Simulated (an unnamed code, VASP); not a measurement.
# The cost of calculations on RuIrGa2

The system is a crystal of composition RuIrGa2. A relaxation of cell and atoms at the r²SCAN level (4 atoms, 14×14×14 k mesh) needed 71 s in the unnamed code, on 1 thread of an AMD EPYC 9R14 (Zen 4).

Starting cell: 4 atoms, space group Fm-3m, edges of 4.295 Å, angles of 60°, 14.01 Å³ per atom. Relaxation of cell and atoms, run with the unnamed code. Settings: plane waves to 500 eV with PAW; a 14×14×14 k mesh; no spin polarisation. r²SCAN took 71 s on 1 thread of an AMD EPYC 9R14 (Zen 4). Result: relaxed volume 13.59 Å³/atom, no gap.

The cell is the same as at the start above. Single point, computed with VASP 6.6.1. Settings: plane waves to 500 eV with PAW (Ga_d, Ir, Ru_pv); a 6×6×6 k mesh; no spin polarisation; PBE, with 1 MPI rank on an Intel Xeon Platinum 8375C (Ice Lake). Result: no gap, pressure 0.3 GPa.

The r²SCAN run was launched with `dft run input.yaml --threads 1 --pin off --max-ram 2560MiB --backend cpu --events-out ev --progress --plain --runs-dir out`.

Times are wall-clock times, each measured once on a shared host, where other jobs can slow it. The times of the unnamed code are those of a development build of December 2026. The results hold for the settings shown, and need not be converged.
